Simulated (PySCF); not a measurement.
# How long does PBE0 take for C6H14N?

C6H14N (SMILES CCC[NH+]1CCC1) has 21 atoms, and is taken here with a charge of +1 and with spin multiplicity 1. An NMR calculation at the PBE0/pcSseg-1 level (189 basis functions) needed 33 s in PySCF, on 1 thread of an Arm Neoverse V1.

Neighbour distances: C–N 1.48 to 1.49 Å, C–C 1.53 Å, N–H 1.02 Å, C–H 1.08 to 1.09 Å. NMR calculations, run with PySCF 2.14.0 (with in-house routines). Settings: density fitting. Each one ran with 1 thread of an Arm Neoverse V1.

| Method | Basis | Mean C shielding (ppm) | Mean H shielding (ppm) | HOMO–LUMO gap (eV) | Wall time | Notes |
| --- | --- | --- | --- | --- | --- | --- |
| CAM-B3LYP | 6-311G** (210 functions) | 151.3 | 29.14 | 12.39 | 47 s |  |
| PBE0 | pcSseg-1 (189 functions) | 149.7 | 28.71 | 10.04 | 33 s | also field gradients and fields on a grid |

No cost ratio is given, since the runs differ in settings.

Each time is the wall time of a single run on a host shared with other jobs, which makes it rough. The results hold for the settings shown, and need not be converged.
